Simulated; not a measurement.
# LiBSiHO at 6 levels of theory: results, times and hardware

LiBSiHO has 5 atoms, and is taken here as neutral and with spin multiplicity 2. A run at the CCSD(T)/def2-TZVPP level (137 basis functions) finished in 54 s, on 2 threads of an Arm Neoverse V2. Every run below took under a minute.

Neighbour distances: Si–O 1.59 Å, B–Si 1.89 Å, Li–O 1.64 Å, B–H 1.19 Å. Single points, computed with an electronic-structure code. Settings: def2-TZVPP (137 functions); unrestricted. Hardware for each run: 2 threads of an Arm Neoverse V2.

| Method | Energy (hartree) | Correlation energy (hartree) | Wall time | Notes |
| --- | --- | --- | --- | --- |
| PBE-D4 | −397.41225 | – | 8.5 s |  |
| r²SCAN-D4 | −397.61569 | – | 17 s |  |
| B3LYP-D4 | −397.73620 | – | 8.5 s |  |
| PBE0-D4 | −397.43948 | – | 6.5 s |  |
| ωB97M-V | −397.63391 | – | 33 s |  |
| CCSD(T) | −397.03360 | −0.49819 | 54 s | 7 frozen orbitals |

No ratio to PBE-D4 is drawn for the higher levels, because of different settings or searches for a lower state. ⟨S²⟩ of the unrestricted determinant reaches 1.43, against 0.75 for a pure spin state. The T1 diagnostic reaches 0.059, so coupled cluster is less dependable here than usual.

The CCSD(T) run was launched with `dft run in.yaml --threads 2 --pin off --events-out ev --progress --plain --max-ram 4352MiB`.

Times are wall-clock times, each measured once on a host shared with other jobs, which makes it rough. The times of the program are those of a development build of December 2026. Unless noted, its times include a search for a lower state from other starts. Results belong to these settings; their convergence is not shown here.
